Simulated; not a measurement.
# GeSiNH at 13 levels of theory: results, times and hardware

GeSiNH has 4 atoms, and is taken here as neutral and with spin multiplicity 3, which need not be its ground state. A run at the CCSDT(Q)/cc-pVDZ level (64 basis functions) needed 3.1 min, on 1 thread of an Arm Neoverse V1. Every run below took under five minutes.

Neighbour distances: Ge–N 1.77 Å, Si–N 1.59 Å, Si–H 1.51 Å. The geometry need not be a minimum. Single points, run with an electronic-structure code. Each one ran with 1 thread of an Arm Neoverse V1.

| Method | Basis | Energy (hartree) | Correlation energy (hartree) | Dipole (D) | Wall time | Notes |
| --- | --- | --- | --- | --- | --- | --- |
| PBE | cc-pVDZ (64 functions) | −2421.21887 | – | – | 3.4 s | unrestricted |
| r²SCAN | cc-pVDZ (64 functions) | −2421.67382 | – | 0.19 | 8.5 s | unrestricted; also forces |
| HF | cc-pVDZ (64 functions) | −2419.23283 | – | – | 4.8 s | unrestricted |
| B3LYP | cc-pVDZ (64 functions) | −2421.80276 | – | – | 4.1 s | unrestricted |
| BHLYP | cc-pVDZ (64 functions) | −2421.68031 | – | – | 4.2 s | unrestricted |
| CAM-B3LYP | cc-pVDZ (64 functions) | −2421.82987 | – | – | 6.0 s | unrestricted |
| B2PLYP | cc-pVDZ (64 functions) | −2421.14406 | – | – | 8.5 s | 20 frozen orbitals; unrestricted |
| MP2 | 6-31G* (71 functions) | −2419.24059 | −0.27854 | – | 6.0 s | 20 frozen orbitals; unrestricted |
| RPA@PBE | cc-pVDZ (64 functions) | −2419.70583 | −0.52600 | – | 5.0 s | 20 frozen orbitals; unrestricted |
| MRCISD+Q(4,4) | STO-3G (33 functions) | −2391.71684 | – | – | 2.8 s | frozen core; restricted open-shell |
| CCSD(T) | cc-pVDZ (64 functions) | −2419.57312 | −0.34029 | – | 27 s | 20 frozen orbitals; unrestricted; also forces |
| BCCD(T) | cc-pVDZ (64 functions) | −2419.57377 | −0.34093 | – | 19 s | 20 frozen orbitals; unrestricted |
| CCSDT(Q) | cc-pVDZ (64 functions) | −2419.57736 | −0.34452 | – | 3.1 min | 20 frozen orbitals; unrestricted |

No ratio to PBE/cc-pVDZ is drawn for the higher levels, because of different settings or searches for a lower state. ⟨S²⟩ of the unrestricted determinant reaches 2.29, against 2.00 for a pure spin state. CCSDT(Q)/cc-pVDZ lies 4.24 millihartree below CCSD(T)/cc-pVDZ. The T1 diagnostic reaches 0.059, so coupled cluster is less dependable here than usual.

The CCSDT(Q)/cc-pVDZ run was launched with `dft run in.yaml --threads 1 --pin off --events-out ev --progress --plain --max-ram 2393MiB`.

Each time is the wall time of a single run on a shared host, where other jobs can slow it. The program was a development build of December 2026, and later builds may differ in speed. Unless noted, its times include a search for a lower state from other starts. Results belong to these settings; their convergence is not shown here.
